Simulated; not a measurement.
# C4H6SSe at 3 levels of theory: results, times and hardware

C4H6SSe (SMILES S=C1CCC[Se]1) has 12 atoms, and is taken here as neutral and with spin multiplicity 1. A run at the CCSD(T)/def2-SVP level (136 basis functions) finished in 25 s, on 4 threads of an Arm Neoverse V1. Every run below took under a minute.

Neighbour distances: C–Se 1.91 to 1.98 Å, C–S 1.63 Å, C–C 1.52 to 1.53 Å, C–H 1.10 to 1.11 Å. Single points, computed with an electronic-structure code. Each run used 4 threads of an Arm Neoverse V1.

| Method | Basis | Energy (hartree) | Correlation energy (hartree) | Wall time | Notes |
| --- | --- | --- | --- | --- | --- |
| MP2 | def2-TZVPP (298 functions) | −2953.50176 | −1.11241 | 11 s | 18 frozen orbitals |
| CCSD(T) | def2-SVP (136 functions) | −2952.77905 | −0.99730 | 25 s | 18 frozen orbitals |

No cost ratio is given, since the runs differ in settings.

Another geometry was used too. Neighbour distances: C–Se 1.89 to 1.98 Å, C–S 1.62 Å, C–C 1.50 to 1.52 Å, C–H 1.09 to 1.10 Å. Single point, computed with an electronic-structure code. Settings: def2-SVP (136 functions); no search from other starts. r²SCAN-D4 took 2.2 s on 4 threads of an Arm Neoverse V1. Result: energy −2955.12313 hartree.

The CCSD(T)/def2-SVP run was launched with `dft run input.yaml --threads 4 --pin off --max-ram 7830MiB --events-out events.jsonl --progress --plain --runs-dir runs`.

Times are wall-clock times, each measured once on a shared host, where other jobs can slow it. The program was a development build of December 2026, and later builds may differ in speed. Unless noted, its times include a search for a lower state from other starts. The results hold for the settings shown, and need not be converged.
